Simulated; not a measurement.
# C6H6FN2 at 2 levels of theory: results, times and hardware

C6H6FN2 (SMILES Fc1c[nH]c[n+]1C1C=C1) has 15 atoms, and is taken here with a charge of +1 and with spin multiplicity 1. A run at the r²SCAN-D4/def2-SVP level (156 basis functions) finished in 2.0 s, on 4 threads of an Arm Neoverse V2.

Neighbour distances include: C–F 1.31 Å, C–N 1.33 to 1.45 Å, C–C 1.30 to 1.50 Å, N–H 1.01 Å. Single points, run with an electronic-structure code. Hardware for each run: 4 threads of an Arm Neoverse V2.
- r²SCAN-D4 (def2-SVP, 156 functions; no search from other starts): 2.0 s; energy −440.69582 hartree
- HF (STO-3G, 51 functions): 0.20 s; energy −433.16389 hartree

No ratio is drawn from the two times, since the runs differ in settings.

The r²SCAN-D4/def2-SVP run was launched with `dft run input.yaml --threads 4 --pin off --max-ram 7830MiB --events-out events.jsonl --progress --plain --runs-dir runs`.

Times are wall-clock times, each measured once on a host shared with other jobs, which makes it rough. The program was a development build of December 2026, and later builds may differ in speed. Unless noted, its times include a search for a lower state from other starts. Results belong to these settings; their convergence is not shown here.
